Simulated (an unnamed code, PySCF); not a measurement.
# The cost of calculations on C3H8Al

C3H8Al has 12 atoms, and is taken here as neutral and with spin multiplicity 2. A run at the CCSD(T)/def2-TZVPP level (247 basis functions) finished in 14 s in the unnamed code, on one NVIDIA H100 GPU and 5 threads of an AMD EPYC 7R13 (Zen 3).

Neighbour distances: Al–C 1.93 to 1.96 Å, C–H 1.09 to 1.10 Å. Single points, run with the unnamed code. Settings: unrestricted.

| Method | Basis | Energy (hartree) | Correlation energy (hartree) | Wall time | Hardware | Notes |
| --- | --- | --- | --- | --- | --- | --- |
| LDA | def2-TZVPP (247 functions) | −359.35144 | – | 3.0 s | 5 threads, AMD EPYC 7R13 (Zen 3) |  |
| PBE-D4 | def2-TZVPP (247 functions) | −361.26201 | – | 3.9 s | 5 threads, AMD EPYC 7R13 (Zen 3) |  |
| B97M-V | def2-TZVPP (247 functions) | −361.51902 | – | 9.5 s | 5 threads, AMD EPYC 7R13 (Zen 3) |  |
| r²SCAN-D4 | def2-TZVPP (247 functions) | −361.47312 | – | 6.0 s | 5 threads, AMD EPYC 7R13 (Zen 3) |  |
| B3LYP-D4 | def2-TZVPP (247 functions) | −361.61891 | – | 6.5 s | 5 threads, AMD EPYC 7R13 (Zen 3) |  |
| PBE0-D4 | def2-TZVPP (247 functions) | −361.31107 | – | 6.5 s | 5 threads, AMD EPYC 7R13 (Zen 3) |  |
| ωB97M-V | def2-TZVPP (247 functions) | −361.47624 | – | 10 s | 5 threads, AMD EPYC 7R13 (Zen 3) |  |
| B2PLYP | def2-TZVPP (247 functions) | −361.33639 | – | 8.0 s | 5 threads, AMD EPYC 7R13 (Zen 3) | 8 frozen orbitals |
| MP2 | def2-QZVPP (481 functions) | −360.84028 | −0.61954 | 13 s | 1 × NVIDIA H100 + 5 threads, AMD EPYC 7R13 (Zen 3) | 8 frozen orbitals |
| RPA@PBE | def2-TZVPP (247 functions) | −361.20468 | −1.03503 | 11 s | 5 threads, AMD EPYC 7R13 (Zen 3) | 8 frozen orbitals |
| CCSD(T) | def2-TZVPP (247 functions) | −360.86550 | −0.65766 | 14 s | 1 × NVIDIA H100 + 5 threads, AMD EPYC 7R13 (Zen 3) | 8 frozen orbitals |

No ratio to PBE-D4/def2-TZVPP is drawn for the higher levels, because of different hardware or settings or searches for a lower state. A busy host probably lengthened several of these runs.

Neighbour distances: Al–C 1.93 to 1.96 Å, C–H 1.09 to 1.10 Å. Single points, run with PySCF 2.14.0. Settings: unrestricted; density fitting.

| Method | Basis | Energy (hartree) | Correlation energy (hartree) | Dipole (D) | Notes |
| --- | --- | --- | --- | --- | --- |
| PBE-D4 | def2-TZVPP (247 functions) | −361.26214 | – | 0.18 |  |
| r²SCAN-D4 | def2-TZVPP (247 functions) | −361.47324 | – | 0.15 |  |
| ωB97M-V | def2-TZVPP (247 functions) | −361.47636 | – | 0.17 |  |
| B2PLYP | def2-TZVPP (247 functions) | −361.33641 | – | – | 8 frozen orbitals |
| MP2 | def2-QZVPP (481 functions) | −360.84006 | −0.61935 | – | 8 frozen orbitals |
| CCSD(T) | def2-SVP (100 functions) | −360.53322 | −0.54237 | – | 8 frozen orbitals |

Neighbour distances at the start: Al–C 1.95 to 1.97 Å, C–H 1.09 to 1.10 Å. Geometry optimisation, computed with the unnamed code. Settings: def2-TZVP (178 functions); unrestricted. PBE0-D4 took 50 s on one NVIDIA H100 GPU and 5 threads of an AMD EPYC 7R13 (Zen 3). Result: energy −361.30806 hartree, dipole 0.17 D.

A busy host probably lengthened the run of PBE0-D4.

The CCSD(T)/def2-TZVPP run was launched with `dft run in.yaml --threads 5 --pin off --events-out ev --progress --plain --max-ram 66560MiB --backend cuda --devices 0, --max-vram 37GiB`.

Times are wall-clock times, each measured once on a shared host, where other jobs can slow it. Other jobs may have used the GPU too. The times of the unnamed code are those of a development build of December 2026. Unless noted, its times include a search for a lower state from other starts. Results belong to these settings; their convergence is not shown here.
